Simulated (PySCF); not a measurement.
# C6H5N3 at 2 levels of theory: results, times and hardware

C6H5N3 (SMILES C#CC#N.c1cn[nH]c1) has 14 atoms, and is taken here as neutral and with spin multiplicity 1. An NMR calculation at the PBE0/pcSseg-1 level (178 basis functions) needed 30 s in PySCF, on 1 thread of an Arm Neoverse V1. Every run below took under a minute.

Neighbour distances include: N–N 1.33 Å, C–N 1.15 to 1.35 Å, C–C 1.21 to 1.40 Å, N–H 1.01 Å. No bond of normal length joins C3HN and C3H4N2, which come within 2.00 Å. NMR calculation with field gradients, run with PySCF 2.14.0 (with in-house routines). Settings: pcSseg-1 (178 functions); density fitting. PBE0 took 30 s on 1 thread of an Arm Neoverse V1. Result: mean C shielding 78.9 ppm, mean H shielding 24.24 ppm, HOMO–LUMO gap 6.86 eV.

The geometry is the same as above. TDDFT calculation with polarisability, run with PySCF 2.14.0 (with in-house routines). Settings: 3-21G (91 functions); density fitting. B97-D (6 singlets and 2 triplets) took 16 s on 1 thread of an Arm Neoverse V1. Result: lowest singlet excitation 5.13 eV, HOMO–LUMO gap 5.13 eV.

Each time is the wall time of a single run on a shared host, where other jobs can slow it. Results belong to these settings; their convergence is not shown here.
